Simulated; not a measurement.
# How long does r²SCAN take for TiSi17N24?

The system is a supercell of composition TiSi17N24 with a charge of −1 per cell. A run at the r²SCAN level (42 atoms, 1×1×1 shifted k mesh) took 16 s, on 8 threads of an Arm Neoverse V1.

Cell: 42 atoms, edges of 7.663, 7.663 and 8.778 Å, angles of 90°, 90° and 120°, 10.63 Å³ per atom. Single points with forces, run with an electronic-structure code. Settings: spin-polarised; total moment held. Hardware for each run: 8 threads of an Arm Neoverse V1.
- PBE (plane waves to 420 eV with PAW (an earlier set); 2×2×2 shifted mesh; started from an earlier run; also populations, field gradients and analysis of states): 20 s; gap 0.59 eV, largest force 0.177 eV/Å, net moment 1.00 μB
- r²SCAN (plane waves to 500 eV with PAW (an earlier set); 1×1×1 shifted mesh): 16 s; gap 1.06 eV, largest force 0.424 eV/Å, net moment 1.00 μB

No cost ratio is given, since the runs differ in settings.

The r²SCAN run was launched with `dft run input.yaml --threads 8 --pin off --max-ram 18841MiB --backend cpu --events-out ev --progress --plain --runs-dir out`.

Times are wall-clock times, each measured once on a host shared with other jobs, which makes it rough. The times of the program are those of a development build of December 2026. With spin, its times can include a search for a lower state. Gaps lie between the cell's highest filled and lowest empty level on the k mesh. The 1×1×1 mesh is coarse, and a denser one would cost more. Some runs may not have reached the lowest state. Results belong to these settings; their convergence is not shown here.
